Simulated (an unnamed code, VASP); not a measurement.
# How long does r²SCAN take for Cs2Ir2B3Bi2?

The system is a crystal of composition Cs2Ir2B3Bi2. A run at the r²SCAN level (9 atoms, 6×6×6 k mesh) needed 21 min in VASP, with 1 MPI rank on an AMD EPYC (Zen 5).

Starting cell: 9 atoms, space group P6/mmm, edges of 5.820, 5.820 and 7.462 Å, angles of 90°, 90° and 120°, 24.32 Å³ per atom. Relaxation of cell and atoms, computed with the unnamed code. Settings: plane waves to 420 eV with PAW; a 3×3×2 k mesh; no spin polarisation; PBE. Result: relaxed volume 33.94 Å³/atom, no gap.

Another cell: 9 atoms, space group P6/mmm, edges of 6.688, 6.688 and 6.386 Å, angles of 90°, 90° and 120°, 27.49 Å³ per atom. Single point with forces, stress and fields on a grid, run with VASP 6.6.1. Settings: plane waves to 550 eV with PAW (B, Bi_d, Cs_sv, Ir); a 6×6×6 k mesh; no spin polarisation. r²SCAN took 21 min with 1 MPI rank on an AMD EPYC (Zen 5). Result: no gap, pressure −0.7 GPa, largest force 0.012 eV/Å.

The time of r²SCAN includes a first step with PBE, which took 5.2 min.

Each step of the r²SCAN run was launched with `mpirun -np 1 vasp_std > vasp.out`.

Each time is the wall time of a single run on a host shared with other jobs, which makes it rough. The unnamed code was a development build of December 2026. The results hold for the settings shown, and need not be converged.
